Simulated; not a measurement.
# Timings for Ba8Zr7TiO24: PBEsol and HSE06

The system is a supercell of composition Ba8Zr7TiO24. A run at the HSE06 level (40 atoms, 1×1×1 shifted k mesh) finished in 68 s, on 8 threads of an Intel Xeon Platinum 8488C (Sapphire Rapids).

Cell: 40 atoms, edges of 8.362 Å, angles of 90°, 14.62 Å³ per atom. Single point with forces, populations and analysis of states, computed with an electronic-structure code. Settings: plane waves to 420 eV with PAW; a 1×1×1 shifted k mesh; no spin polarisation; symmetry off. HSE06 took 68 s on 8 threads of an Intel Xeon Platinum 8488C (Sapphire Rapids). Result: gap 5.02 eV, largest force 0.165 eV/Å.

Starting cell: 40 atoms, edges of 8.362 Å, angles of 90°, 14.62 Å³ per atom. Its atoms' positions may differ from those above. Relaxation of the atoms, computed with an electronic-structure code. Further output: populations. Settings: plane waves to 420 eV with PAW; a 1×1×1 shifted k mesh; no spin polarisation; symmetry off. PBEsol took 32 s on 8 threads of an AMD EPYC 9R45 (Zen 5). Result: gap 3.27 eV.

The HSE06 run was launched with `dft run in.yaml --threads 8 --pin off --max-ram 13300MiB --runs-dir r --events-out ev --progress --plain`.

Times are wall-clock times, each measured once on a shared host, where other jobs can slow it. The times of the program are those of a development build of December 2026. Gaps lie between the cell's highest filled and lowest empty level on the k mesh. The 1×1×1 mesh is coarse, and a denser one would cost more. The results hold for the settings shown, and need not be converged.
